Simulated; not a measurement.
C4H5FSi: results and run times by method

C4H5FSi has 11 atoms, and is taken here as neutral and with spin multiplicity 1. A run at the r²SCAN-D4/def2-SVP level (113 basis functions) finished in 5.7 s, on 2 threads of an AMD EPYC (Zen 3).

Neighbour distances include: Si–C 1.87 Å, C–F 1.35 Å, C–C 1.33 to 1.44 Å, Si–H 1.49 Å. Single points, run with an electronic-structure code. Hardware for each run: 2 threads of an AMD EPYC (Zen 3).

Method     Basis                     Energy (hartree)  Wall time  Notes
r²SCAN-D4  def2-SVP (113 functions)  −544.19060        5.7 s      no search from other starts
HF         STO-3G (39 functions)     −536.01752        0.97 s

No cost ratio is given, since the runs differ in settings.

The r²SCAN-D4/def2-SVP run was launched with:
    dft run input.yaml --threads 2 --pin off --max-ram 4350MiB --events-out events.jsonl --progress --plain --runs-dir runs

Each time is the wall time of a single run on a host shared with other jobs, which makes it rough. The program was a development build of December 2026, and later builds may differ in speed. Unless noted, its times include a search for a lower state from other starts. Results belong to these settings; their convergence is not shown here.
